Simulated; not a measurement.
# How long does r²SCAN take for SiNH3OF?

SiNH3OF (SMILES F.N[Si][O]) has 7 atoms, and is taken here as neutral and with spin multiplicity 2. A run at the r²SCAN-D4/def2-SVP level (75 basis functions) needed 6.9 s, on 1 thread of an AMD EPYC (Zen 3).

Neighbour distances: Si–O 1.51 Å, Si–N 1.70 Å, F–H 0.98 Å, N–H 1.01 Å. No bond of normal length joins HF and SiNH2O, which come within 2.11 Å. Single points, computed with an electronic-structure code. Settings: unrestricted. Hardware for each run: 1 thread of an AMD EPYC (Zen 3).

| Method | Basis | Energy (hartree) | Wall time | Notes |
| --- | --- | --- | --- | --- |
| r²SCAN-D4 | def2-SVP (75 functions) | −520.68476 | 6.9 s | no search from other starts |
| HF | STO-3G (27 functions) | −512.83723 | 1.4 s |  |

No ratio is drawn from the two times, since the runs differ in settings.

The r²SCAN-D4/def2-SVP run was launched with `dft run input.yaml --threads 1 --pin off --max-ram 2610MiB --events-out events.jsonl --progress --plain --runs-dir runs`.

Times are wall-clock times, each measured once on a host shared with other jobs, which makes it rough. The program was a development build of December 2026, and later builds may differ in speed. Unless noted, its times include a search for a lower state from other starts. Results belong to these settings; their convergence is not shown here.
